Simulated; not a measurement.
# What PBE and CCSD(T) cost for Sb4

Sb4 has 4 atoms, and is taken here with a charge of +1 and with spin multiplicity 2. A run at the CCSD(T)/def2-SVP level (104 basis functions) needed 25 s, on 4 threads of an Arm Neoverse V1, building on an earlier run.

Neighbour distances: Sb–Sb 2.84 Å. Single points, run with an electronic-structure code. Settings: unrestricted; no search from other starts; core potential; started from an earlier run. Each one ran with 4 threads of an Arm Neoverse V1.
- PBE-D4 (def2-TZVP, 200 functions): 13 s; energy −960.90814 hartree
- r²SCAN-D4 (def2-TZVP, 200 functions): 36 s; energy −961.27592 hartree
- PBE0-D4 (def2-TZVP, 200 functions): 28 s; energy −960.93542 hartree
- CCSD(T) (def2-SVP, 104 functions; 16 frozen orbitals): 25 s; energy −957.35749 hartree, correlation energy −0.47828 hartree

No ratio to PBE-D4/def2-TZVP is drawn for r²SCAN-D4/def2-TZVP, PBE0-D4/def2-TZVP or CCSD(T)/def2-SVP, because of different settings or a start from an earlier run.

The CCSD(T)/def2-SVP run was launched with `dft run in.yaml --threads 4 --pin off --events-out ev --progress --plain --max-ram 3916MiB`.

Each time is the wall time of a single run on a shared host, where other jobs can slow it. The program was a development build of December 2026, and later builds may differ in speed. The results hold for the settings shown, and need not be converged.
